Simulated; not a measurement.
How long does B2GP-PLYP take for CH8Al2Ge?

CH8Al2Ge (SMILES [AlH2][CH]([AlH2])[GeH3]) has 12 atoms, and is taken here as neutral and with spin multiplicity 3, which need not be its ground state. A run at the B2GP-PLYP/def2-SVPD level (170 basis functions) took 5.5 s, on 4 threads of an AMD EPYC 9R45 (Zen 5). Every run below took under ten seconds.

Neighbour distances include: Ge–C 1.97 Å, Al–C 1.93 Å, Ge–H 1.54 Å, Al–H 1.59 Å. Single point with forces, computed with an electronic-structure code. Settings: def2-mTZVP (123 functions); unrestricted. LDA took 4.7 s on 4 threads of an AMD EPYC 9R45 (Zen 5). Result: energy −2598.90383 hartree, dipole 2.90 D.

Another geometry was used too. Neighbour distances include: Ge–C 1.97 Å, Al–C 1.91 to 1.98 Å, Ge–H 1.46 to 1.61 Å, Al–H 1.54 to 1.64 Å. The geometry need not be a minimum. Single point, run with an electronic-structure code. Settings: def2-SVPD (170 functions); unrestricted; density fitting. B2GP-PLYP (20 frozen orbitals) took 5.5 s on 4 threads of an AMD EPYC 9R45 (Zen 5). Result: energy −2603.22908 hartree.

The B2GP-PLYP/def2-SVPD run was launched with:
    dft run in.yaml --threads 4 --pin off --events-out ev --progress --plain --max-ram 10444MiB

Each time is the wall time of a single run on a shared host, where other jobs can slow it. The program was a development build of December 2026, and later builds may differ in speed. Unless noted, its times include a search for a lower state from other starts. The results hold for the settings shown, and need not be converged.
